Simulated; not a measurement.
# The cost of calculations on In16O23Cl

The system is a supercell of composition In16O23Cl with a charge of −1 per cell. A run at the HSE06 level (40 atoms, 1×1×1 shifted k mesh) finished in 2.7 min, on 8 threads of an AMD EPYC 7R43 (Zen 3), building on an earlier run. Every run below took under five minutes.

Cell: 40 atoms, edges of 8.910 Å, angles of 109.5°, 13.61 Å³ per atom. Single points with forces, run with an electronic-structure code. Settings: a 1×1×1 shifted k mesh; spin-polarised; total moment held. Hardware for each run: 8 threads of an AMD EPYC 7R43 (Zen 3).
- LDA (plane waves to 420 eV with PAW (an earlier set)): 11 s; gap 0.03 eV, largest force 0.276 eV/Å, net moment 2.00 μB
- PBE (plane waves to 550 eV with PAW (an earlier set)): 15 s; gap 0.09 eV, largest force 0.027 eV/Å, net moment 2.00 μB
- r²SCAN (plane waves to 500 eV with PAW (an earlier set)): 19 s; gap 0.17 eV, largest force 0.192 eV/Å, net moment 2.00 μB
- HSE06 (plane waves to 420 eV with PAW (an earlier set); started from an earlier run; also populations, field gradients and analysis of states): 2.7 min; gap 0.61 eV, largest force 0.315 eV/Å, net moment 2.00 μB

No ratio to PBE is drawn for r²SCAN or HSE06, since the runs differ in settings. The gap is 0.58 eV wider with HSE06 than with LDA. At one k point in this cell, the results of HSE06 may be off.

The HSE06 run was launched with `dft run input.yaml --threads 8 --pin off --max-ram 19783MiB --backend cpu --events-out ev --progress --plain --runs-dir out`.

Times are wall-clock times, each measured once on a host shared with other jobs, which makes it rough. The times of the program are those of a development build of December 2026. With spin, its times can include a search for a lower state. Gaps lie between the cell's highest filled and lowest empty level on the k mesh. The 1×1×1 mesh is coarse, and a denser one would cost more. The results hold for the settings shown, and need not be converged.
